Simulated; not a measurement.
# How long does CCSD(T) take for CH2FMg?

CH2FMg has 5 atoms, and is taken here with a charge of −1 and with spin multiplicity 1. A run at the CCSD(T)/def2-TZVPPD level (146 basis functions) needed 35 s, on 2 threads of an Arm Neoverse V1. Every run below took under a minute.

Neighbour distances: Mg–F 1.83 Å, Mg–C 2.16 Å, Mg–H 1.79 Å, C–H 1.11 Å. Single points, computed with an electronic-structure code. Settings: def2-TZVPPD (146 functions). Hardware for each run: 2 threads of an Arm Neoverse V1.

| Method | Energy (hartree) | Correlation energy (hartree) | HOMO–LUMO gap (eV) | Wall time | Notes |
| --- | --- | --- | --- | --- | --- |
| PBE-D4 | −338.94154 | – | – | 2.1 s |  |
| r²SCAN-D4 | −339.12082 | – | – | 3.6 s |  |
| B3LYP-D4 | −339.25747 | – | – | 2.1 s |  |
| PBE0-D4 | −338.96145 | – | 2.37 | 2.0 s |  |
| ωB97M-V | −339.16611 | – | – | 16 s |  |
| CCSD(T) | −338.73294 | −0.66666 | – | 35 s | 3 frozen orbitals |

At the same numerical settings on the same kind of machine, r²SCAN-D4 took about 1.7 times as long as PBE-D4, ωB97M-V about 7.6 times and CCSD(T) about 16 times.

The CCSD(T) run was launched with `dft run in.yaml --threads 2 --pin off --events-out ev --progress --plain --max-ram 4352MiB`.

Each time is the wall time of a single run on a host shared with other jobs, which makes it rough. The program was a development build of December 2026, and later builds may differ in speed. Unless noted, its times include a search for a lower state from other starts. The results hold for the settings shown, and need not be converged.
